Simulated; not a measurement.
C2H2F2O: results and run times by method

C2H2F2O has 7 atoms, and is taken here with a charge of +1 and with spin multiplicity 2. A run at the CCSD(T)/def2-TZVPP level (183 basis functions) took 2.0 min, on 4 threads of an Intel Xeon Platinum 8488C (Sapphire Rapids).

Neighbour distances: C–F 1.34 Å, C–O 1.40 Å, C–C 1.45 Å, C–H 1.09 Å. Single points, computed with an electronic-structure code. Settings: unrestricted. Each run used 4 threads of an Intel Xeon Platinum 8488C (Sapphire Rapids).

Method     Basis                       Energy (hartree)  Correlation energy (hartree)  Wall time  Notes
PBE-D4     def2-TZVPP (183 functions)  −351.65877        –                             3.7 s
r²SCAN-D4  def2-TZVPP (183 functions)  −351.84571        –                             4.0 s
B3LYP-D4   def2-TZVPP (183 functions)  −351.99803        –                             3.7 s
PBE0-D4    def2-TZVPP (183 functions)  −351.64102        –                             4.0 s
ωB97M-V    def2-TZVPP (183 functions)  −351.89654        –                             13 s
B2PLYP     def2-TZVPP (183 functions)  −351.77166        –                             5.5 s      5 frozen orbitals
MP2        def2-QZVPP (345 functions)  −351.41070        −1.06515                      26 s       5 frozen orbitals
CCSD(T)    def2-TZVPP (183 functions)  −351.37515        −1.04470                      2.0 min    5 frozen orbitals

No ratio to PBE-D4/def2-TZVPP is drawn for the higher levels, because of different settings or searches for a lower state.

The CCSD(T)/def2-TZVPP run was launched with:
    dft run in.yaml --threads 4 --pin off --events-out ev --progress --plain --max-ram 10444MiB

Each time is the wall time of a single run on a shared host, where other jobs can slow it. The times of the program are those of a development build of December 2026. Unless noted, its times include a search for a lower state from other starts. Results belong to these settings; their convergence is not shown here.
